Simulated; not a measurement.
# Ag2Br: results and run times by method

Ag2Br has 3 atoms, and is taken here with a charge of +1 and with spin multiplicity 3, which need not be its ground state. A run at the PBE0-D4/def2-TZVP level (128 basis functions) took 7.0 s, on 4 threads of an Arm Neoverse V2.

Neighbour distances: Ag–Ag 2.63 Å, Ag–Br 2.42 Å. Single points, computed with an electronic-structure code. Settings: def2-TZVP (128 functions); unrestricted; no search from other starts; core potential. Hardware for each run: 4 threads of an Arm Neoverse V2.

| Method | Energy (hartree) | Wall time | Notes |
| --- | --- | --- | --- |
| PBE-D4 | −2867.49338 | 17 s | started from an earlier run |
| r²SCAN-D4 | −2867.93447 | 16 s | started from an earlier run |
| PBE0-D4 | −2867.54521 | 7.0 s |  |

No ratio to PBE-D4 is drawn for r²SCAN-D4 or PBE0-D4, because of different settings or a start from an earlier run.

The PBE0-D4 run was launched with `dft run in.yaml --threads 4 --pin off --events-out ev --progress --plain --max-ram 3916MiB`.

Times are wall-clock times, each measured once on a host shared with other jobs, which makes it rough. The program was a development build of December 2026, and later builds may differ in speed. Results belong to these settings; their convergence is not shown here.
